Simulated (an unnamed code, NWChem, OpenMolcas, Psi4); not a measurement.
# How long does CCSD(T) take for CH4ClGa?

CH4ClGa (SMILES [CH3][GaH][Cl]) has 7 atoms, and is taken here as neutral and with spin multiplicity 3, which need not be its ground state. A run at the CCSD(T)/def2-SVP level (84 basis functions) needed 41 s in the unnamed code, on 1 thread of an Intel Xeon 6975P-C (Granite Rapids).

Neighbour distances: Ga–Cl 2.16 Å, Ga–C 1.95 Å, Ga–H 1.56 Å, C–H 1.09 Å. Single points, run with the unnamed code. Settings: def2-SVP (84 functions); unrestricted. Hardware for each run: 1 thread of an Intel Xeon 6975P-C (Granite Rapids).

| Method | Energy (hartree) | Correlation energy (hartree) | Wall time | Notes |
| --- | --- | --- | --- | --- |
| PBE | −2424.47928 | – | 7.5 s |  |
| revPBE | −2424.78486 | – | 6.6 s |  |
| r²SCAN | −2424.95992 | – | 13 s |  |
| HF | −2422.37702 | – | 8.7 s |  |
| HSE06 | −2424.54727 | – | 8.7 s |  |
| PBE0 | −2424.55756 | – | 9.3 s |  |
| ωB97M-V | −2424.84176 | – | 36 s |  |
| PBE-QIDH | −2424.07947 | – | 14 s | 15 frozen orbitals |
| MP2 | −2422.85715 | −0.48013 | 8.7 s | 15 frozen orbitals |
| RPA@PBE | −2423.14566 | −0.81715 | 11 s | 15 frozen orbitals |
| CCSD(T) | −2422.91316 | −0.53614 | 41 s | 15 frozen orbitals |

No ratio to PBE is drawn for the higher levels, because of different settings or searches for a lower state. MP2 gives 90 % of the correlation energy of CCSD(T). The T1 diagnostic reaches 0.058, so coupled cluster is less dependable here than usual.

The geometry is the same as above. Single points, computed with Psi4 1.11. Settings: def2-SVP (84 functions); unrestricted.

| Method | Energy (hartree) | Correlation energy (hartree) | Dipole (D) | Hardware | Notes |
| --- | --- | --- | --- | --- | --- |
| PBE | −2424.47928 | – | 2.07 | 1 thread, Intel Xeon Platinum 8259CL (Cascade Lake) | also forces |
| TPSS | −2425.05049 | – | 2.28 | 1 thread, Intel Xeon Platinum 8259CL (Cascade Lake) | also forces |
| HF | −2422.36591 | – | 3.26 | 1 thread, Intel Xeon Platinum 8259CL (Cascade Lake) | also forces |
| PBE0 | −2424.55756 | – | 2.40 | 1 thread, Intel Xeon Platinum 8259CL (Cascade Lake) | also forces |
| B2PLYP | −2424.43395 | – | – | 1 thread, Intel Xeon Platinum 8259CL (Cascade Lake) | 15 frozen orbitals; density fitting for correlation |
| MP2 | −2422.85025 | −0.48434 | – | 1 thread, Intel Xeon Platinum 8259CL (Cascade Lake) | 15 frozen orbitals |
| MP3 | −2422.86546 | −0.49955 | – | 1 thread, Intel Xeon 6975P-C (Granite Rapids) | 15 frozen orbitals |

The geometry is the same as above. Single points, computed with OpenMolcas 26.06. Settings: def2-SVP (84 functions). Each one ran with 1 thread of an AMD EPYC 7R43 (Zen 3).

| Method | Energy (hartree) | Dipole (D) | Notes |
| --- | --- | --- | --- |
| PBE | −2424.47928 | 2.07 | unrestricted |
| r²SCAN | −2424.95985 | 2.39 | unrestricted |
| HF | −2422.37702 | 5.96 | unrestricted |
| B3LYP | −2425.07947 | 2.22 | unrestricted |
| CCSD(T) | −2422.91328 | – | 15 frozen orbitals; restricted open-shell |

The geometry is the same as above. Single points, run with NWChem 7.3.0. Settings: def2-SVP (84 functions); unrestricted. Hardware for each run: 1 thread of an Intel Xeon 6975P-C (Granite Rapids).

| Method | Energy (hartree) | Correlation energy (hartree) | Dipole (D) | Notes |
| --- | --- | --- | --- | --- |
| PBE | −2424.47928 | – | 2.07 |  |
| HF | −2422.37702 | – | – |  |
| PBE0 | −2424.55756 | – | 2.40 |  |
| MP2 | −2422.85715 | −0.48013 | – | 15 frozen orbitals |

The CCSD(T) (unnamed code) run was launched with `dft run run.yaml --threads 1 --pin off --max-ram 3480MiB --events-out events.jsonl --progress --plain --runs-dir runs`.

Each time is the wall time of a single run on a host shared with other jobs, which makes it rough. The unnamed code was a development build of December 2026, and later builds may differ in speed. Unless noted, its times include a search for a lower state from other starts. Results belong to these settings; their convergence is not shown here.
